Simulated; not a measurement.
# SrNi2N2 at 2 levels of theory: results, times and hardware

The system is a crystal of composition SrNi2N2. A run at the r²SCAN level (5 atoms, 12×12×6 k mesh) finished in 31 s, on 1 thread of an Arm Neoverse V2. Every run below took under a minute.

Cell: 5 atoms, space group P-3m1, edges of 3.415, 3.415 and 6.058 Å, angles of 90°, 90° and 120°, 12.23 Å³ per atom. Single points with forces and stress, computed with an electronic-structure code. Settings: a 12×12×6 k mesh; no spin polarisation. Each run used 1 thread of an Arm Neoverse V2.

| Method | Basis | Gap (eV) | Pressure (GPa) | Largest force (eV/Å) | Wall time | Notes |
| --- | --- | --- | --- | --- | --- | --- |
| PBE | PAW, 420 eV | none | 1.1 | 0.028 | 13 s | also populations |
| r²SCAN | PAW, 500 eV | none | −2.6 | 0.144 | 31 s |  |

No cost ratio is given, since the runs differ in settings.

The r²SCAN run was launched with `dft run input.yaml --threads 1 --pin off --max-ram 2560MiB --backend cpu --events-out ev --progress --plain --runs-dir out`.

Times are wall-clock times, each measured once on a shared host, where other jobs can slow it. The program was a development build of December 2026, and later builds may differ in speed. The results hold for the settings shown, and need not be converged.
